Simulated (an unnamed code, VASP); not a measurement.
# Timings for Pd2In3: PBE and r²SCAN

The system is a crystal of composition Pd2In3. A run at the r²SCAN level (5 atoms, 6×6×4 k mesh) needed 9.1 min in VASP, with 1 MPI rank on an AMD EPYC 7R43 (Zen 3).

Cell: 5 atoms, space group P-3m1, edges of 4.561, 4.561 and 5.564 Å, angles of 90°, 90° and 120°, 20.05 Å³ per atom. Single points with forces and stress, run with VASP 6.6.1. Settings: plane waves to 520 eV with PAW (In_d, Pd); no spin polarisation.
- PBE (7×7×5 mesh): 90 s with 1 MPI rank on an Intel Xeon Platinum 8488C (Sapphire Rapids); no gap, pressure 3.0 GPa, largest force 0.028 eV/Å
- r²SCAN (6×6×4 mesh): 9.1 min with 1 MPI rank on an AMD EPYC 7R43 (Zen 3); no gap, pressure −0.1 GPa, largest force 0.070 eV/Å

No ratio is drawn from the two times, since the runs differ in hardware and settings. The time of r²SCAN includes a first step with PBE, which took 1.7 min.

Starting cell: 5 atoms, space group P-3m1, edges of 4.589, 4.589 and 5.504 Å, angles of 90°, 90° and 120°, 20.08 Å³ per atom. Relaxation of cell and atoms, run with the unnamed code. Settings: plane waves to 500 eV with PAW; a 12×12×8 k mesh; no spin polarisation; r²SCAN on 1 thread of an Arm Neoverse V1. Result: relaxed volume 19.97 Å³/atom, no gap.

Each step of the r²SCAN (VASP) run was launched with `mpirun -np 1 vasp_std > vasp.out`.

Each time is the wall time of a single run on a host shared with other jobs, which makes it rough. The unnamed code was a development build of December 2026. Results belong to these settings; their convergence is not shown here.
